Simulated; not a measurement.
# What PBEsol and HSE06 cost for MnSi47C48

The system is a supercell of composition MnSi47C48. A run at the HSE06 level (96 atoms, 1×1×1 shifted k mesh) took 18 min, on 7 threads of an Arm Neoverse V2.

Starting cell: 96 atoms, edges of 9.234, 10.663 and 10.076 Å, angles of 90°, 10.33 Å³ per atom. Relaxation of the atoms, run with an electronic-structure code. Further output: populations. Settings: plane waves to 420 eV with PAW; a 1×1×1 shifted k mesh; spin-polarised; symmetry off. PBEsol took 5.1 min on 7 threads of an Arm Neoverse V2. Result: gap 0.16 eV, net moment 3.00 μB.

Cell: 96 atoms, edges of 9.234, 10.663 and 10.076 Å, angles of 90°, 10.33 Å³ per atom. Its atoms' positions may differ from those above. Single point with forces, populations and analysis of states, computed with an electronic-structure code. Settings: plane waves to 420 eV with PAW; a 1×1×1 shifted k mesh; spin-polarised; symmetry off. HSE06 took 18 min on 7 threads of an Arm Neoverse V2. Result: largest force 0.611 eV/Å.

At one k point in this cell, the results of HSE06 may be off. The forces show that the atoms are well away from equilibrium.

The HSE06 run was launched with `dft run in.yaml --threads 7 --pin off --max-ram 13300MiB --runs-dir r --events-out ev --progress --plain`.

Times are wall-clock times, each measured once on a shared host, where other jobs can slow it. The times of the program are those of a development build of December 2026. With spin, its times can include a search for a lower state. Gaps lie between the cell's highest filled and lowest empty level on the k mesh. The results hold for the settings shown, and need not be converged.
